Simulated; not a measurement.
# The cost of calculations on C4H9NO

C4H9NO (SMILES CCCC(N)=O) has 15 atoms, and is taken here as neutral and with spin multiplicity 3, which need not be its ground state. A run at the B3LYP/6-31G* level (108 basis functions) finished in 53 s, on 1 thread of an Arm Neoverse V2.

Neighbour distances include: C–O 1.21 Å, C–N 1.36 Å, C–C 1.51 to 1.52 Å, N–H 1.00 to 1.01 Å. Single points, computed with an electronic-structure code. Settings: unrestricted. Each run used 1 thread of an Arm Neoverse V2.
- HF (3-21G, 72 functions): 7.2 s; energy −284.29521 hartree
- B3LYP (6-31G*, 108 functions): 53 s; energy −287.64114 hartree

No cost ratio is given, since the runs differ in settings.

The B3LYP/6-31G* run was launched with `dft run input.yaml --threads 1 --pin off --max-ram 3480MiB --events-out events.jsonl --progress --plain --runs-dir runs`.

Each time is the wall time of a single run on a shared host, where other jobs can slow it. The times of the program are those of a development build of December 2026. Unless noted, its times include a search for a lower state from other starts. The results hold for the settings shown, and need not be converged.
